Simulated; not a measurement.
Timings for Ga2H3: PBE, CCSD(T) and more

Ga2H3 has 5 atoms, and is taken here as neutral and with spin multiplicity 4, which need not be its ground state. A run at the CCSD(T)/def2-TZVPP level (138 basis functions) took 32 s, on 4 threads of an Arm Neoverse V2, building on an earlier run.

Neighbour distances: Ga–Ga 2.45 Å, Ga–H 1.55 to 1.62 Å. Single points, run with an electronic-structure code. Settings: unrestricted; started from an earlier run. Hardware for each run: 4 threads of an Arm Neoverse V2.

Method     Basis                       Energy (hartree)  Correlation energy (hartree)  Wall time  Notes
LDA        def2-TZVP (114 functions)   −3845.28793       –                             0.50 s     no search from other starts
PBE-D4     def2-TZVP (114 functions)   −3850.79249       –                             1.0 s      no search from other starts
B97M-V     def2-TZVP (114 functions)   −3850.63483       –                             3.7 s      no search from other starts
r²SCAN-D4  def2-TZVP (114 functions)   −3851.36110       –                             2.4 s      no search from other starts
HSE06-D4   def2-TZVP (114 functions)   −3850.86891       –                             1.5 s      no search from other starts
PBE0-D4    def2-TZVP (114 functions)   −3850.87010       –                             1.9 s
ωB97X-V    def2-TZVP (114 functions)   −3851.00194       –                             3.7 s      no search from other starts
PBE-QIDH   def2-TZVP (114 functions)   −3850.17987       –                             1.9 s      18 frozen orbitals; no search from other starts
MP2        def2-TZVP (114 functions)   −3848.54630       −0.41797                      0.75 s     18 frozen orbitals; no search from other starts
RPA@PBE    def2-TZVP (114 functions)   −3848.76479       −0.70013                      1.4 s      18 frozen orbitals; no search from other starts
CCSD(T)    def2-TZVPP (138 functions)  −3848.58758       −0.45871                      32 s       18 frozen orbitals; no search from other starts

No ratio to PBE-D4/def2-TZVP is drawn for the higher levels, because of different settings or a start from an earlier run.

The CCSD(T)/def2-TZVPP run was launched with:
    dft run in.yaml --threads 4 --pin off --events-out ev --progress --plain --max-ram 3916MiB

Each time is the wall time of a single run on a host shared with other jobs, which makes it rough. The program was a development build of December 2026, and later builds may differ in speed. Unless noted, its times include a search for a lower state from other starts. Results belong to these settings; their convergence is not shown here.
